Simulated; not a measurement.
# Timings for Ni2O2: PBE, RPA@PBE and more

Ni2O2 has 4 atoms, and is taken here with a charge of −1 and with spin multiplicity 2. A run at the RPA@PBE/def2-TZVPD level (176 basis functions) finished in 8.0 s, on 4 threads of an Arm Neoverse V2, building on an earlier run. Every run below took under five minutes.

Neighbour distances: Ni–Ni 2.27 Å, Ni–O 1.76 to 1.90 Å. Single points, computed with an electronic-structure code. Settings: def2-TZVPD (176 functions); unrestricted; no search from other starts; started from an earlier run. Hardware for each run: 4 threads of an Arm Neoverse V2.

| Method | Energy (hartree) | Correlation energy (hartree) | Wall time | Notes |
| --- | --- | --- | --- | --- |
| PBE-D4 | −3166.65455 | – | 5.5 s |  |
| revPBE-D4 | −3167.03843 | – | 4.7 s |  |
| r²SCAN-D4 | −3167.14721 | – | 27 s | also forces |
| HF | −3163.46787 | – | 20 s |  |
| BHLYP-D4 | −3166.99138 | – | 60 s |  |
| PBE0-D4 | −3166.56611 | – | 20 s |  |
| ωB97M-V | −3166.99108 | – | 75 s |  |
| MP2 | −3165.09107 | −1.62318 | 27 s | 12 frozen orbitals |
| RPA@PBE | −3165.65630 | −2.71590 | 8.0 s | 12 frozen orbitals |

No ratio to PBE-D4 is drawn for the higher levels, because of different settings or a start from an earlier run. The highest filled level lies above zero in at least one run, where the extra charge is then held only by the finite basis. ⟨S²⟩ of the unrestricted determinant reaches 2.77, against 0.75 for a pure spin state.

The RPA@PBE run was launched with `dft run in.yaml --threads 4 --pin off --events-out ev --progress --plain --max-ram 3916MiB`.

Times are wall-clock times, each measured once on a shared host, where other jobs can slow it. The program was a development build of December 2026, and later builds may differ in speed. The results hold for the settings shown, and need not be converged.
